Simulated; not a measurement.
CH7OSi: results and run times by method

CH7OSi has 10 atoms, and is taken here with a charge of +1 and with spin multiplicity 1. A run at the CCSD(T)/def2-TZVPP level (202 basis functions) finished in 65 s, on 2 threads of an Arm Neoverse V1.

Neighbour distances: C–O 1.47 Å, Si–H 1.53 to 1.58 Å, O–H 0.97 to 1.04 Å, C–H 1.09 Å. No bond of normal length joins CH5O and SiH2, which come within 1.35 Å. Single points, run with an electronic-structure code. Settings: def2-TZVPP (202 functions). Hardware for each run: 2 threads of an Arm Neoverse V1.

Method     Energy (hartree)  Correlation energy (hartree)  HOMO–LUMO gap (eV)  Wall time  Notes
PBE-D4     −406.42114        –                             –                   2.6 s
r²SCAN-D4  −406.61214        –                             –                   4.6 s
B3LYP-D4   −406.75062        –                             –                   3.4 s
PBE0-D4    −406.45555        –                             4.21                3.3 s
ωB97M-V    −406.62814        –                             –                   10 s
CCSD(T)    −406.04637        −0.60715                      –                   65 s       7 frozen orbitals

With matching settings and hardware, r²SCAN-D4 took about 1.8 times as long as PBE-D4, ωB97M-V about 3.9 times and CCSD(T) about 25 times.

The CCSD(T) run was launched with:
    dft run in.yaml --threads 2 --pin off --events-out ev --progress --plain --max-ram 4352MiB

Each time is the wall time of a single run on a host shared with other jobs, which makes it rough. The program was a development build of December 2026, and later builds may differ in speed. Unless noted, its times include a search for a lower state from other starts. The results hold for the settings shown, and need not be converged.
